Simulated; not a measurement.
La2SnO: results and run times by method

The system is a crystal of composition La2SnO. A run at the r²SCAN level (4 atoms, 8×8×8 k mesh) needed 40 s, on 1 thread of an Intel Xeon 6975P-C (Granite Rapids).

Cell: 4 atoms, space group P4/mmm, edges of 4.469, 5.017 and 5.021 Å, angles of 90°, 28.14 Å³ per atom. Single points with forces and stress, run with an electronic-structure code. Settings: an 8×8×8 k mesh; no spin polarisation. Each one ran with 1 thread of an Intel Xeon 6975P-C (Granite Rapids).

Method  Basis        Gap (eV)  Pressure (GPa)  Wall time  Notes
PBE     PAW, 420 eV  none      0.0             63 s       also bands on a path, DOS, Bader charges, populations and fields on a grid
r²SCAN  PAW, 500 eV  none      −0.1            40 s

No cost ratio is given, since the runs differ in settings.

The r²SCAN run was launched with:
    dft run input.yaml --threads 1 --pin off --max-ram 2560MiB --backend cpu --events-out ev --progress --plain --runs-dir out

Each time is the wall time of a single run on a host shared with other jobs, which makes it rough. The program was a development build of December 2026, and later builds may differ in speed. The results hold for the settings shown, and need not be converged.
